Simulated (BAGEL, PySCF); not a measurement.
# How long does PBE0 take for CH5NSSi?

CH5NSSi has 9 atoms, and is taken here with a charge of +1 and with spin multiplicity 2. A run at the PBE0-D3(BJ)/def2-TZVP level (166 basis functions) finished in 53 s in PySCF, on 1 thread of an Arm Neoverse N1.

Neighbour distances include: Si–S 2.15 Å, Si–C 1.91 Å, C–N 1.26 Å, S–H 1.33 Å. Single point, run with PySCF 2.14.0 (with in-house routines). Settings: def2-TZVP (166 functions); unrestricted; density fitting. PBE0-D3(BJ) took 53 s on 1 thread of an Arm Neoverse N1. Result: energy −782.89683 hartree.

Another geometry was used too. Neighbour distances include: Si–S 2.13 Å, Si–C 1.90 Å, C–N 1.26 Å, S–H 1.33 Å. Single point, run with BAGEL 1.2.2. Settings: 6-31G* (74 functions); unrestricted; density fitting with qzvpp-jkfit. HF took 10 s on 1 thread of an Intel Xeon Platinum 8581C (Emerald Rapids). Result: energy −781.33691 hartree.

Times are wall-clock times, each measured once on a host shared with other jobs, which makes it rough. The results hold for the settings shown, and need not be converged.
